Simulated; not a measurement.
CdF2: results and run times by method

CdF2 has 3 atoms, and is taken here as neutral and with spin multiplicity 3, which need not be its ground state. A run at the CCSD(T)/def2-TZVPP level (118 basis functions) finished in 40 s, on 2 threads of an Arm Neoverse V2, building on an earlier run. Every run below took under a minute.

Neighbour distances: Cd–F 2.18 Å. Single points, computed with an electronic-structure code. Settings: unrestricted; core potential; started from an earlier run. Hardware for each run: 2 threads of an Arm Neoverse V2.

Method      Basis                       Energy (hartree)  Correlation energy (hartree)  Wall time  Notes
PBE-D4      def2-TZVP (102 functions)   −367.26696        –                             1.5 s      no search from other starts
revPBE-D4   def2-TZVP (102 functions)   −367.43828        –                             1.4 s      no search from other starts
r²SCAN-D4   def2-TZVP (102 functions)   −367.42426        –                             3.4 s      no search from other starts
BHLYP-D4    def2-TZVP (102 functions)   −367.27126        –                             1.9 s      no search from other starts
PBE0-D4     def2-TZVP (102 functions)   −367.24150        –                             2.7 s
r²SCANh-D4  def2-TZVP (102 functions)   −367.39366        –                             3.6 s      no search from other starts
B2PLYP      def2-TZVP (102 functions)   −367.18583        –                             3.3 s      2 frozen orbitals; no search from other starts
MP2         def2-TZVP (102 functions)   −366.69160        −0.95556                      1.7 s      2 frozen orbitals; no search from other starts
RPA@PBE     def2-TZVP (102 functions)   −367.08187        −1.41497                      2.4 s      2 frozen orbitals; no search from other starts
CCSD(T)     def2-TZVPP (118 functions)  −366.92409        −1.18681                      40 s       2 frozen orbitals; no search from other starts

No ratio to PBE-D4/def2-TZVP is drawn for the higher levels, because of different settings or a start from an earlier run. The T1 diagnostic reaches 0.047, so coupled cluster is less dependable here than usual.

The CCSD(T)/def2-TZVPP run was launched with:
    dft run in.yaml --threads 2 --pin off --events-out ev --progress --plain --max-ram 4352MiB

Each time is the wall time of a single run on a host shared with other jobs, which makes it rough. The program was a development build of December 2026, and later builds may differ in speed. Unless noted, its times include a search for a lower state from other starts. Results belong to these settings; their convergence is not shown here.
